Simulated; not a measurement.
SrHf31O64 at 2 levels of theory: results, times and hardware

The system is a supercell of composition SrHf31O64. A run at the r²SCAN level (96 atoms, 1×1×1 k mesh) took 5.0 s, on one NVIDIA H100 GPU and 4 threads of an AMD EPYC 7R13 (Zen 3).

Cell: 96 atoms, edges of 10.323, 10.425 and 10.705 Å, angles of 90°, 99.7° and 90°, 11.83 Å³ per atom. Single points with forces, computed with an electronic-structure code. Settings: a 1×1×1 k mesh; no spin polarisation. Each one ran with one NVIDIA H100 GPU and 4 threads of an AMD EPYC 7R13 (Zen 3).

Method  Basis                         Gap (eV)  Largest force (eV/Å)  Wall time  Notes
PBE     PAW (an earlier set), 420 eV  0.07      0.011                 1.9 s      started from an earlier run
r²SCAN  PAW (an earlier set), 500 eV  0.08      0.240                 5.0 s

No ratio is drawn from the two times, since the runs differ in settings.

Times are wall-clock times, each measured once on a shared host, where other jobs can slow it. Other jobs may have used the GPU too. The times of the program are those of a development build of December 2026. Gaps lie between the cell's highest filled and lowest empty level on the k mesh. Results belong to these settings; their convergence is not shown here.
